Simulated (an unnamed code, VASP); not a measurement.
# SiAs: results and run times by method

The system is a crystal of composition SiAs. A run at the r²SCAN level (2 atoms, 10×10×10 k mesh) took 50 s in VASP, with 1 MPI rank on an AMD EPYC 9R45 (Zen 5).

Starting cell: 2 atoms, space group F-43m, edges of 3.938 Å, angles of 60°, 21.59 Å³ per atom. Relaxation of cell and atoms, computed with the unnamed code. Settings: plane waves to 420 eV with PAW; a 14×14×14 k mesh; no spin polarisation; PBE. Result: relaxed volume 23.52 Å³/atom, no gap.

Another cell: 2 atoms, space group F-43m, edges of 3.920 Å, angles of 60°, 21.30 Å³ per atom. Single point, run with VASP 6.6.1. Settings: plane waves to 550 eV with PAW (As, Si); a 10×10×10 k mesh; no spin polarisation. r²SCAN took 50 s with 1 MPI rank on an AMD EPYC 9R45 (Zen 5). Result: no gap, pressure 3.7 GPa.

The time of r²SCAN includes a first step with PBE, which took 9.3 s.

Each step of the r²SCAN run was launched with `mpirun -np 1 vasp_std > vasp.out`.

Each time is the wall time of a single run on a host shared with other jobs, which makes it rough. Results belong to these settings; their convergence is not shown here.
